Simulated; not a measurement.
# What HF and r²SCAN cost for CH4FGeO

CH4FGeO has 8 atoms, and is taken here as neutral and with spin multiplicity 2. A run at the r²SCAN-D4/def2-SVP level (94 basis functions) finished in 3.3 s, on 2 threads of an Arm Neoverse V1. Every run below took under ten seconds.

Neighbour distances include: Ge–F 1.84 Å, Ge–O 1.95 Å, Ge–C 2.33 Å, C–O 1.32 Å. No bond of normal length joins CH2FGeO, H and H, which come within 0.80 Å. Single points, run with an electronic-structure code. Settings: unrestricted. Each one ran with 2 threads of an Arm Neoverse V1.

| Method | Basis | Energy (hartree) | Wall time | Notes |
| --- | --- | --- | --- | --- |
| r²SCAN-D4 | def2-SVP (94 functions) | −2291.99207 | 3.3 s | no search from other starts |
| HF | STO-3G (37 functions) | −2263.22692 | 0.48 s |  |

No cost ratio is given, since the runs differ in settings.

The r²SCAN-D4/def2-SVP run was launched with `dft run input.yaml --threads 2 --pin off --max-ram 4350MiB --events-out events.jsonl --progress --plain --runs-dir runs`.

Times are wall-clock times, each measured once on a shared host, where other jobs can slow it. The times of the program are those of a development build of December 2026. Unless noted, its times include a search for a lower state from other starts. The results hold for the settings shown, and need not be converged.
